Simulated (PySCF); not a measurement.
# What OPBE and B97-2 cost for BN2H5F

BN2H5F (SMILES N[BH-](N)F) has 9 atoms, and is taken here with a charge of −1 and with spin multiplicity 1. A run at the B97-2/ma-def2-TZVP level (170 basis functions) finished in 3.9 s in PySCF, on 1 thread of an Arm Neoverse V1.

Neighbour distances: B–F 1.51 Å, B–N 1.53 Å, N–H 1.02 Å, B–H 1.25 Å. Single points, run with PySCF 2.14.0 (with in-house routines). Settings: density fitting. Each run used 1 thread of an Arm Neoverse V1.

| Method | Basis | Energy (hartree) | HOMO–LUMO gap (eV) | Wall time |
| --- | --- | --- | --- | --- |
| OPBE | pcseg-1 (81 functions) | −237.14809 | 5.12 | 3.2 s |
| B97-2 | ma-def2-TZVP (170 functions) | −237.35635 | 4.43 | 3.9 s |
| ωB97X-D3(BJ) | ma-def2-TZVP (170 functions) | −237.50815 | 7.94 | 4.6 s |

No ratio to OPBE/pcseg-1 is drawn for B97-2/ma-def2-TZVP or ωB97X-D3(BJ)/ma-def2-TZVP, since the runs differ in settings. The highest filled level lies above zero in at least one run, where the extra charge is then held only by the finite basis.

Times are wall-clock times, each measured once on a host shared with other jobs, which makes it rough. Results belong to these settings; their convergence is not shown here.
